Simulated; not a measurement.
# CH5NOSi2: results and run times by method

CH5NOSi2 (SMILES [SiH3]OC1=N[SiH2]1) has 10 atoms, and is taken here as neutral and with spin multiplicity 1. A run at the CCSD(T)/def2-TZVPP level (247 basis functions) took 2.4 min, on 4 threads of an Arm Neoverse V1. Every run below took under five minutes.

Neighbour distances include: Si–O 1.70 Å, Si–N 1.78 Å, Si–C 1.77 Å, C–O 1.32 Å. Single points, run with an electronic-structure code. Each run used 4 threads of an Arm Neoverse V1.

| Method | Basis | Energy (hartree) | Correlation energy (hartree) | HOMO–LUMO gap (eV) | Dipole (D) | Wall time | Notes |
| --- | --- | --- | --- | --- | --- | --- | --- |
| PBE-D4 | def2-TZVPP (247 functions) | −749.65463 | – | 4.22 | 0.79 | 3.7 s | also forces |
| r²SCAN-D4 | def2-TZVPP (247 functions) | −750.00208 | – | 4.72 | 0.84 | 7.0 s | also forces |
| B3LYP-D4 | def2-TZVPP (247 functions) | −750.20073 | – | 5.85 | 0.95 | 6.5 s | also forces |
| PBE0-D4 | def2-TZVPP (247 functions) | −749.71078 | – | 6.27 | – | 4.2 s |  |
| ωB97X-V | def2-TZVPP (247 functions) | −749.99598 | – | 10.60 | – | 12 s |  |
| B2PLYP | def2-TZVPP (247 functions) | −749.77866 | – | – | – | 8.0 s | 13 frozen orbitals |
| MP2 | def2-QZVPP (461 functions) | −748.94250 | −0.88364 | – | – | 33 s | 13 frozen orbitals |
| CCSD(T) | def2-TZVPP (247 functions) | −748.92957 | −0.89696 | – | – | 2.4 min | 13 frozen orbitals |

With matching settings and hardware, r²SCAN-D4/def2-TZVPP took about 1.9 times as long as PBE-D4/def2-TZVPP, and B3LYP-D4/def2-TZVPP about 1.8 times. No ratio to PBE-D4/def2-TZVPP is drawn for the other higher levels, since the runs differ in settings.

The CCSD(T)/def2-TZVPP run was launched with `dft run in.yaml --threads 4 --pin off --events-out ev --progress --plain --max-ram 10444MiB`.

Times are wall-clock times, each measured once on a host shared with other jobs, which makes it rough. The program was a development build of December 2026, and later builds may differ in speed. Unless noted, its times include a search for a lower state from other starts. Results belong to these settings; their convergence is not shown here.
